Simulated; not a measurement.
Ga4BiP3 at 3 levels of theory: results, times and hardware

The system is a crystal of composition Ga4BiP3. A run at the HSE06 level (8 atoms, 4×2×2 k mesh) needed 1.7 min, on one NVIDIA H100 GPU and 2 threads of an AMD EPYC 7R13 (Zen 3). Every run below took under five minutes.

Cell: 8 atoms, space group Amm2, edges of 4.001, 6.968 and 6.968 Å, angles of 70.5°, 90° and 90°, 22.88 Å³ per atom. Single points with forces, stress and bands on a path, run with an electronic-structure code. Settings: no spin polarisation.

Method  Basis        k mesh  Gap (eV)  Pressure (GPa)  Largest force (eV/Å)  Wall time  Hardware
PBE     PAW, 420 eV  6×4×4   none      2.3             0.130                 27 s       2 threads, AMD EPYC 7R13 (Zen 3)
r²SCAN  PAW, 500 eV  6×4×4   0.22      0.0             0.003                 20 s       2 threads, AMD EPYC 7R13 (Zen 3)
HSE06   PAW, 420 eV  4×2×2   0.07      0.3             0.091                 1.7 min    1 × NVIDIA H100 + 2 threads, AMD EPYC 7R13 (Zen 3)

No ratio to PBE is drawn for r²SCAN or HSE06, since the runs differ in hardware or settings.

Starting cell: 8 atoms, space group Amm2, edges of 4.038, 7.058 and 7.058 Å, angles of 70.5°, 90° and 90°, 23.70 Å³ per atom. Relaxation of cell and atoms, run with an electronic-structure code. Settings: plane waves to 500 eV with PAW; a 6×4×4 k mesh; no spin polarisation. r²SCAN took 70 s on 2 threads of an AMD EPYC 7R13 (Zen 3). Result: relaxed volume 22.88 Å³/atom, gap 0.22 eV.

The r²SCAN (relaxation) run was launched with:
    dft run input.yaml --threads 2 --pin off --max-ram 20275MiB --backend cpu --events-out ev --progress --plain --runs-dir out

Each time is the wall time of a single run on a shared host, where other jobs can slow it. Other jobs may have used the GPU too. The times of the program are those of a development build of December 2026. Gaps are read on the k mesh, which can miss the band edges. The results hold for the settings shown, and need not be converged.
